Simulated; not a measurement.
# How long does r²SCAN take for K4O9I2?

The system is a periodic cell of composition K4O9I2. A run at the r²SCAN level (30 atoms, 4×4×2 k mesh) needed 2.2 min, on 1 thread of an Arm Neoverse V1.

Cell: 30 atoms, space group P6_3/mmc, edges of 6.210, 6.210 and 15.360 Å, angles of 90°, 90° and 120°, 17.10 Å³ per atom. Single points with forces, stress, populations and field gradients, computed with an electronic-structure code. Settings: a 4×4×2 k mesh. Hardware for each run: 1 thread of an Arm Neoverse V1.

| Method | Basis | Gap (eV) | Pressure (GPa) | Largest force (eV/Å) | Wall time | Notes |
| --- | --- | --- | --- | --- | --- | --- |
| PBE+SOC | fully relativistic PAW, 420 eV | 2.10 | 2.2 | 0.023 | 27 min | noncollinear spin |
| r²SCAN | PAW, 500 eV | 2.65 | −2.0 | 0.669 | 2.2 min | no spin polarisation |

No cost ratio is given, since the runs differ in settings.

The r²SCAN run was launched with `dft run input.yaml --threads 1 --pin off --max-ram 3072MiB --backend cpu --events-out ev --progress --plain --runs-dir out`.

Each time is the wall time of a single run on a shared host, where other jobs can slow it. The times of the program are those of a development build of December 2026. With spin, its times can include a search for a lower state. Gaps are read on the k mesh, which can miss the band edges. Results belong to these settings; their convergence is not shown here.
